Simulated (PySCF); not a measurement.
# KSi2H5OBr: results and run times by method

KSi2H5OBr has 10 atoms, and is taken here with a charge of +1 and with spin multiplicity 1. A run at the M06-2X/def2-TZVP level (216 basis functions) took 45 s in PySCF, on 1 thread of an Intel Xeon at 2.7 GHz. Every run below took under a minute.

Neighbour distances: K–Br 3.01 Å, Si–Br 2.32 Å, Si–O 1.58 to 1.66 Å, Si–H 1.45 to 1.46 Å. Single points, computed with PySCF 2.14.0 (with in-house routines). Settings: density fitting. Each one ran with 1 thread of an Intel Xeon at 2.7 GHz.
- B97-2 (pcseg-1, 126 functions): 7.6 s; energy −3831.57739 hartree, HOMO–LUMO gap 6.80 eV
- M06-2X (def2-TZVP, 216 functions; also fields on a grid): 45 s; energy −3831.27429 hartree, HOMO–LUMO gap 8.42 eV
- ωB97X-D3(BJ) (def2-SVPD, 179 functions): 12 s; energy −3830.61593 hartree, HOMO–LUMO gap 10.73 eV

No ratio to B97-2/pcseg-1 is drawn for M06-2X/def2-TZVP or ωB97X-D3(BJ)/def2-SVPD, since the runs differ in settings.

Each time is the wall time of a single run on a shared host, where other jobs can slow it. The results hold for the settings shown, and need not be converged.
